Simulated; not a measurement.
GaAsNH5 at 12 levels of theory: results, times and hardware

GaAsNH5 (SMILES N[AsH][GaH2]) has 8 atoms, and is taken here as neutral and with spin multiplicity 1. A run at the CCSD(T)/def2-TZVPP level (197 basis functions) needed 81 s, on 4 threads of an Arm Neoverse V1. Every run below took under five minutes.

Neighbour distances include: Ga–As 2.42 Å, As–N 1.87 Å, As–H 1.53 Å, Ga–H 1.57 to 1.58 Å. Single points, run with an electronic-structure code. Each run used 4 threads of an Arm Neoverse V1.

Method     Basis                       Energy (hartree)  Correlation energy (hartree)  HOMO–LUMO gap (eV)  Dipole (D)  Wall time  Notes
BLYP-D4    def2-TZVPP (197 functions)  −4218.60883       –                             3.10                –           1.6 s
revPBE-D4  def2-TZVPP (197 functions)  −4218.18558       –                             3.24                –           1.6 s
B97M-V     def2-TZVPP (197 functions)  −4217.71444       –                             3.54                –           7.5 s
r²SCAN-D4  def2-TZVPP (197 functions)  −4218.45255       –                             3.67                1.12        3.9 s      also forces
HF         cc-pVDZ (93 functions)      −4214.73029       –                             –                   1.39        1.6 s      unrestricted; also forces
HSE06-D4   def2-TZVPP (197 functions)  −4217.91423       –                             4.26                –           2.9 s
LC-ωPBE    def2-TZVPP (197 functions)  −4217.91885       –                             9.52                –           2.0 s
PBE0-D4    def2-TZVPP (197 functions)  −4217.91656       –                             5.01                –           2.4 s
B2PLYP     def2-TZVPP (197 functions)  −4217.71701       –                             –                   –           4.0 s      19 frozen orbitals
MP2        def2-QZVPP (385 functions)  −4216.17887       −1.26756                      –                   –           18 s       19 frozen orbitals
RPA@PBE    def2-TZVPP (197 functions)  −4215.90528       −1.14809                      –                   –           3.5 s      19 frozen orbitals
CCSD(T)    def2-TZVPP (197 functions)  −4215.59232       −0.76984                      –                   –           81 s       19 frozen orbitals

With matching settings and hardware, B2PLYP/def2-TZVPP took about 2.6 times as long as BLYP-D4/def2-TZVPP, RPA@PBE/def2-TZVPP about 2.2 times and CCSD(T)/def2-TZVPP about 52 times. No ratio to BLYP-D4/def2-TZVPP is drawn for r²SCAN-D4/def2-TZVPP or MP2/def2-QZVPP, since the runs differ in settings.

The CCSD(T)/def2-TZVPP run was launched with:
    dft run in.yaml --threads 4 --pin off --events-out ev --progress --plain --max-ram 10444MiB

Each time is the wall time of a single run on a host shared with other jobs, which makes it rough. The times of the program are those of a development build of December 2026. Unless noted, its times include a search for a lower state from other starts. The results hold for the settings shown, and need not be converged.
